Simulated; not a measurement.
# Timings for Sc2RuRh: PBE and r²SCAN

The system is a crystal of composition Sc2RuRh. A relaxation of cell and atoms at the r²SCAN level (4 atoms, 12×12×12 k mesh) needed 83 s, on 1 thread of an Arm Neoverse V2. Every run below took under five minutes.

Starting cell: 4 atoms, space group Fm-3m, edges of 4.532 Å, angles of 60°, 16.46 Å³ per atom. Relaxations of cell and atoms, computed with an electronic-structure code. Settings: a 12×12×12 k mesh; no spin polarisation. Hardware for each run: 1 thread of an Arm Neoverse V2.
- PBE (plane waves to 420 eV with PAW): 32 s; relaxed volume 16.63 Å³/atom, no gap
- r²SCAN (plane waves to 500 eV with PAW): 83 s; relaxed volume 16.36 Å³/atom, no gap

No cost ratio is given, since the runs differ in settings.

The r²SCAN run was launched with `dft run input.yaml --threads 1 --pin off --max-ram 2560MiB --backend cpu --events-out ev --progress --plain --runs-dir out`.

Each time is the wall time of a single run on a host shared with other jobs, which makes it rough. The times of the program are those of a development build of December 2026. The results hold for the settings shown, and need not be converged.
